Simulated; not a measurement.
# What PBE and CCSD(T) cost for Pt3O5

Pt3O5 has 8 atoms, and is taken here as neutral and with spin multiplicity 1. A run at the CCSD(T)/def2-SVP level (166 basis functions) finished in 7.7 min, on 4 threads of an Arm Neoverse V2, building on an earlier run. Every run below took under ten minutes.

Neighbour distances: Pt–Pt 2.53 to 2.60 Å, Pt–O 1.72 to 2.34 Å, O–O 1.41 Å. Single points, run with an electronic-structure code. Settings: no search from other starts; core potential; started from an earlier run. Hardware for each run: 4 threads of an Arm Neoverse V2.

| Method | Basis | Energy (hartree) | Correlation energy (hartree) | HOMO–LUMO gap (eV) | Dipole (D) | Wall time | Notes |
| --- | --- | --- | --- | --- | --- | --- | --- |
| LDA | def2-TZVP (275 functions) | −731.12046 | – | 0.58 | – | 2.2 s |  |
| PBE-D4 | def2-TZVP (275 functions) | −734.00174 | – | 0.60 | 1.67 | 4.5 s | also forces |
| B97M-V | def2-TZVP (275 functions) | −733.99180 | – | 0.92 | – | 17 s |  |
| r²SCAN-D4 | def2-TZVP (275 functions) | −734.17321 | – | 0.80 | – | 8.5 s |  |
| HSE06-D4 | def2-TZVP (275 functions) | −733.68001 | – | 1.73 | – | 8.0 s |  |
| PBE0-D4 | def2-TZVP (275 functions) | −733.69351 | – | 2.48 | – | 8.5 s |  |
| MP2 | def2-TZVP (275 functions) | −732.10196 | −2.85480 | – | – | 52 s | 5 frozen orbitals |
| CCSD(T) | def2-SVP (166 functions) | −730.98144 | −2.27830 | – | – | 7.7 min | 5 frozen orbitals |

No ratio to PBE-D4/def2-TZVP is drawn for the higher levels, since the runs differ in settings. The T1 diagnostic reaches 0.059, so coupled cluster is less dependable here than usual.

The CCSD(T)/def2-SVP run was launched with `dft run in.yaml --threads 4 --pin off --events-out ev --progress --plain --max-ram 4787MiB`.

Each time is the wall time of a single run on a host shared with other jobs, which makes it rough. The times of the program are those of a development build of December 2026. Results belong to these settings; their convergence is not shown here.
